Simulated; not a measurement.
# Timings for CH6OSSiSn: r²SCAN0, r²SCAN50 and more

CH6OSSiSn (SMILES C[S][Sn][O][SiH3]) has 11 atoms, and is taken here as neutral and with spin multiplicity 3, which need not be its ground state. A run at the r²SCAN50-D4/def2-TZVP level (222 basis functions) needed 1.7 min, on 2 threads of an AMD EPYC 7R13 (Zen 3).

Neighbour distances include: Sn–S 2.41 Å, Sn–O 1.99 Å, C–S 1.81 Å, Si–O 1.63 Å. Single points, computed with an electronic-structure code. Hardware for each run: 2 threads of an AMD EPYC 7R13 (Zen 3).

| Method | Basis | Energy (hartree) | Dipole (D) | Wall time | Notes |
| --- | --- | --- | --- | --- | --- |
| r²SCAN0-D3(BJ)-ATM | def2-SVP (120 functions) | −1020.08959 | 0.45 | 23 s | unrestricted; scalar-relativistic; core potential; also forces |
| r²SCAN50-D4 | def2-TZVP (222 functions) | −1018.86606 | – | 1.7 min | unrestricted; core potential |
| ωB97 | STO-3G (61 functions) | −6760.94457 | – | 18 s | restricted open-shell |

No ratio to r²SCAN0-D3(BJ)-ATM/def2-SVP is drawn for r²SCAN50-D4/def2-TZVP or ωB97/STO-3G, since the runs differ in settings.

The r²SCAN50-D4/def2-TZVP run was launched with `dft run in.yaml --threads 2 --pin off --events-out ev --progress --plain --max-ram 32768MiB --backend cpu`.

Times are wall-clock times, each measured once on a host shared with other jobs, which makes it rough. The times of the program are those of a development build of December 2026. Unless noted, its times include a search for a lower state from other starts. The results hold for the settings shown, and need not be converged.
